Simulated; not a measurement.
# The cost of calculations on NaH8O4

NaH8O4 has 13 atoms, and is taken here as neutral and with spin multiplicity 2. A run at the PBE0-D4/def2-SVP level (111 basis functions) finished in 8.5 s, on 4 threads of an Intel Xeon at 2.5 GHz (Skylake/Cascade Lake). Every run below took under a minute.

Neighbour distances: Na–O 2.30 to 2.39 Å, O–H 0.96 to 0.97 Å. Single points, run with an electronic-structure code. Settings: unrestricted. Each one ran with 4 threads of an Intel Xeon at 2.5 GHz (Skylake/Cascade Lake).

| Method | Basis | Energy (hartree) | Wall time | Notes |
| --- | --- | --- | --- | --- |
| LDA | def2-TZVPP | −465.12091 | 9.6 s |  |
| PBE-D4 | def2-TZVPP | −467.74790 | 15 s |  |
| r²SCAN-D4 | def2-TZVPP | −467.99941 | 20 s |  |
| B3LYP-D4 | def2-TZVPP | −468.22064 | 20 s |  |
| PBE0-D4 | def2-SVP (111 functions) | −467.30657 | 8.5 s |  |
| ωB97M-V | def2-TZVPP | −468.04571 | 49 s |  |
| B2PLYP | def2-TZVPP | −467.91491 | 33 s | 5 frozen orbitals |

No ratio to PBE-D4/def2-TZVPP is drawn for the higher levels, because of different settings or searches for a lower state.

The PBE0-D4/def2-SVP run was launched with `dft run input.yaml --threads 4 --pin off --max-ram 10240MiB --backend cpu --events-out ev --progress --plain --runs-dir out`.

Each time is the wall time of a single run on a host shared with other jobs, which makes it rough. The program was a development build of December 2026, and later builds may differ in speed. Unless noted, its times include a search for a lower state from other starts. The results hold for the settings shown, and need not be converged.
